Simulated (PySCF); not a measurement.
# Timings for C7H5F3S: ωB97X-D and PBE0

C7H5F3S (SMILES FC(F)(F)Sc1ccccc1) has 16 atoms, and is taken here as neutral and with spin multiplicity 1. An NMR calculation at the PBE0/pcSseg-1 level (219 basis functions) finished in 22 s in PySCF, on 2 threads of an Intel Xeon 6975P-C (Granite Rapids). Every run below took under five minutes.

Neighbour distances: C–S 1.78 to 1.82 Å, C–F 1.33 Å, C–C 1.39 to 1.40 Å, C–H 1.09 Å. NMR calculations, run with PySCF 2.14.0 (with in-house routines). Settings: density fitting. Each one ran with 2 threads of an Intel Xeon 6975P-C (Granite Rapids).

| Method | Basis | Mean C shielding (ppm) | Mean H shielding (ppm) | HOMO–LUMO gap (eV) | Wall time | Notes |
| --- | --- | --- | --- | --- | --- | --- |
| PBE0 | pcSseg-1 (219 functions) | 46.2 | 23.51 | 6.54 | 22 s | also field gradients and fields on a grid |
| ωB97X-D | pcSseg-2 (473 functions) | 40.4 | 23.51 | 10.03 | 79 s |  |

No cost ratio is given, since the runs differ in settings.

Each time is the wall time of a single run on a shared host, where other jobs can slow it. Results belong to these settings; their convergence is not shown here.
